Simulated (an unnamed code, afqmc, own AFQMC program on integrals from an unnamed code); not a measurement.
# How long does CCSDT(Q) take for GeH2?

GeH2 has 3 atoms, and is taken here with a charge of −1 and with spin multiplicity 4, which need not be its ground state. A run at the CCSDT(Q)/aug-cc-pVTZ level (105 basis functions) finished in 19 s in the unnamed code, on one NVIDIA H100 GPU and 2 threads of an AMD EPYC 7R13 (Zen 3).

Neighbour distances: Ge–H 1.62 Å. Single points, computed with the unnamed code.

| Method | Basis | Energy (hartree) | Correlation energy (hartree) | Wall time | Hardware | Notes |
| --- | --- | --- | --- | --- | --- | --- |
| PBE | aug-cc-pVTZ (105 functions) | −2077.79426 | – | 14 s | 1 × NVIDIA H100 + 2 threads, AMD EPYC 7R13 (Zen 3) | unrestricted |
| r²SCAN | aug-cc-pVTZ (105 functions) | −2078.10034 | – | 28 s | 1 thread, AMD EPYC 7R13 (Zen 3) | unrestricted |
| HF | aug-cc-pVTZ (105 functions) | −2076.45371 | – | 6.0 s | 1 thread, AMD EPYC 7R13 (Zen 3) | unrestricted |
| B3LYP | aug-cc-pVTZ (105 functions) | −2078.16135 | – | 22 s | 1 × NVIDIA H100 + 2 threads, AMD EPYC 7R13 (Zen 3) | unrestricted |
| ωB97M-V | aug-cc-pVTZ (105 functions) | −2077.97753 | – | 19 s | 1 thread, AMD EPYC 7R13 (Zen 3) | unrestricted |
| ωB97X-V | aug-cc-pVTZ (105 functions) | −2077.90222 | – | 6.0 s | 1 × NVIDIA H100 + 2 threads, AMD EPYC 7R13 (Zen 3) | unrestricted |
| B2PLYP | aug-cc-pVTZ (105 functions) | −2077.68975 | – | 4.5 s | 1 × NVIDIA H100 + 2 threads, AMD EPYC 7R13 (Zen 3) | 14 frozen orbitals; unrestricted |
| RPA@PBE | aug-cc-pVTZ (105 functions) | −2076.66090 | −0.23539 | 20 s | 1 × NVIDIA H100 + 2 threads, AMD EPYC 7R13 (Zen 3) | 14 frozen orbitals; unrestricted |
| CCSD(T) | aug-cc-pVTZ (105 functions) | −2076.57614 | −0.12244 | 38 s | 1 × NVIDIA H100 + 2 threads, AMD EPYC 7R13 (Zen 3) | 14 frozen orbitals; unrestricted; also forces |
| CCSD(T) | def2-QZVPPD (161 functions) | −2076.56544 | −0.12985 | 22 s | 1 × NVIDIA H100 + 1 thread, AMD EPYC 7R13 (Zen 3) | 14 frozen orbitals; unrestricted |
| CCSDT(Q) | aug-cc-pVTZ (105 functions) | −2076.57734 | −0.12363 | 19 s | 1 × NVIDIA H100 + 2 threads, AMD EPYC 7R13 (Zen 3) | 14 frozen orbitals; unrestricted |
| CCSDTQ | aug-cc-pVDZ (54 functions) | −2076.48533 | −0.10957 | 13 s | 1 × NVIDIA H100 + 5 threads, AMD EPYC 7R13 (Zen 3) | 14 frozen orbitals; unrestricted |
| full CI | aug-cc-pVDZ (54 functions) | −2076.48492 | – | 75 s | 1 × NVIDIA H100 + 5 threads, AMD EPYC 7R13 (Zen 3) | 14 frozen orbitals; restricted open-shell |

No ratio to PBE/aug-cc-pVTZ is drawn for the higher levels, because of different hardware or settings or searches for a lower state. The highest filled level lies above zero in at least one run, where the extra charge is then held only by the finite basis. CCSDT(Q)/aug-cc-pVTZ lies 1.20 millihartree below CCSD(T)/aug-cc-pVTZ. The T1 diagnostic reaches 0.050, so coupled cluster is less dependable here than usual.

The geometry is the same as above. Single point, computed with afqmc (an in-house AFQMC program). Settings: aug-cc-pVTZ (105 functions); unrestricted; 7 correlated electrons; integrals made beforehand. AFQMC/HF (phaseless, with the HF trial state; statistical error 0.77 millihartree) result: energy −2076.57506 hartree.

The CCSDT(Q)/aug-cc-pVTZ run was launched with `dft run in.yaml --threads 2 --pin off --events-out ev --progress --plain --max-ram 16896MiB --backend cuda --devices 0, --max-vram 18GiB`.

Times are wall-clock times, each measured once on a host shared with other jobs, which makes it rough. Other jobs may have used the GPU too. The unnamed code was a development build of December 2026, and later builds may differ in speed. Unless noted, its times include a search for a lower state from other starts. Results belong to these settings; their convergence is not shown here.
